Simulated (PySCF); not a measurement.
# The cost of calculations on C5H9F

C5H9F (SMILES CCC1CC1F) has 15 atoms, and is taken here as neutral and with spin multiplicity 1. An NMR calculation at the PBE0/pcSseg-1 level (147 basis functions) took 13 s in PySCF, on 1 thread of an Arm Neoverse V1. Every run below took under a minute.

Neighbour distances: C–F 1.37 Å, C–C 1.49 to 1.53 Å, C–H 1.08 to 1.09 Å. NMR calculations with field gradients, run with PySCF 2.14.0 (with in-house routines). Settings: density fitting. Hardware for each run: 1 thread of an Arm Neoverse V1.

| Method | Basis | Mean C shielding (ppm) | Mean H shielding (ppm) | HOMO–LUMO gap (eV) | Wall time | Notes |
| --- | --- | --- | --- | --- | --- | --- |
| BP86 | cc-pVDZ (129 functions) | 163.1 | 30.33 | 7.53 | 8.0 s | continuum solvent, methanol |
| PBE0 | pcSseg-1 (147 functions) | 155.5 | 30.38 | 9.44 | 13 s |  |

No ratio is drawn from the two times, since the runs differ in settings.

Each time is the wall time of a single run on a shared host, where other jobs can slow it. The results hold for the settings shown, and need not be converged.
